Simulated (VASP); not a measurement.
# Sb2TeO2: results and run times by method

The system is a crystal of composition Sb2TeO2. A run at the r²SCAN level (10 atoms, 8×4×8 k mesh) took 7.0 min in VASP, with 4 MPI ranks on an Intel Xeon 6975P-C (Granite Rapids).

Cell: 10 atoms, space group Pnnm, edges of 3.906, 12.546 and 3.901 Å, angles of 90°, 19.12 Å³ per atom. Single points with forces and stress, run with VASP 6.6.1. Settings: plane waves to 520 eV with PAW (O, Sb, Te); no spin polarisation.
- PBE (6×2×6 mesh): 2.1 min with 1 MPI rank on an Intel Xeon Platinum 8488C (Sapphire Rapids); no gap, pressure 0.0 GPa, largest force 0.007 eV/Å
- r²SCAN (8×4×8 mesh): 7.0 min with 4 MPI ranks on an Intel Xeon 6975P-C (Granite Rapids); no gap, pressure −2.7 GPa, largest force 0.363 eV/Å

No cost ratio is given, since the runs differ in hardware and settings.

The r²SCAN run was launched with `mpirun -np 4 vasp_std > vasp.out`.

Each time is the wall time of a single run on a shared host, where other jobs can slow it. The results hold for the settings shown, and need not be converged.
